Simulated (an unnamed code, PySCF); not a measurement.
# How long does CCSD(T) take for Si3NH8F?

Si3NH8F (SMILES F[SiH]([SiH3])N[SiH3]) has 13 atoms, and is taken here as neutral and with spin multiplicity 1. A run at the CCSD(T)/def2-SVP level (122 basis functions) took 15 s in the unnamed code, on 2 threads of an Arm Neoverse V1.

Neighbour distances include: Si–Si 2.35 Å, Si–F 1.65 Å, Si–N 1.74 to 1.76 Å, Si–H 1.50 to 1.51 Å. Single points, computed with the unnamed code. Each run used 2 threads of an Arm Neoverse V1.

| Method | Basis | Energy (hartree) | Correlation energy (hartree) | Wall time | Notes |
| --- | --- | --- | --- | --- | --- |
| MP2 | def2-TZVPP (300 functions) | −1026.39996 | −0.83714 | 9.9 s | 17 frozen orbitals |
| CCSD(T) | def2-SVP (122 functions) | −1025.78602 | −0.73663 | 15 s | 17 frozen orbitals |

No ratio is drawn from the two times, since the runs differ in settings.

Another geometry was used too. Neighbour distances include: Si–Si 2.30 Å, Si–F 1.62 Å, Si–N 1.73 Å, Si–H 1.46 to 1.47 Å. NMR calculation with field gradients, run with PySCF 2.14.0 (with in-house routines). Settings: pcSseg-1 (146 functions); density fitting; PBE0. Result: mean H shielding 27.91 ppm, HOMO–LUMO gap 6.89 eV.

Another geometry was used too. Neighbour distances include: Si–Si 2.29 Å, Si–F 1.62 Å, Si–N 1.73 Å, Si–H 1.46 to 1.47 Å. Single point, computed with the unnamed code. Settings: def2-SVP (122 functions); no search from other starts. r²SCAN-D4 took 2.8 s on 2 threads of an Arm Neoverse V1. Result: energy −1027.41725 hartree.

The CCSD(T)/def2-SVP run was launched with `dft run input.yaml --threads 2 --pin off --max-ram 4350MiB --events-out events.jsonl --progress --plain --runs-dir runs`.

Each time is the wall time of a single run on a host shared with other jobs, which makes it rough. The unnamed code was a development build of December 2026, and later builds may differ in speed. Unless noted, its times include a search for a lower state from other starts. The results hold for the settings shown, and need not be converged.
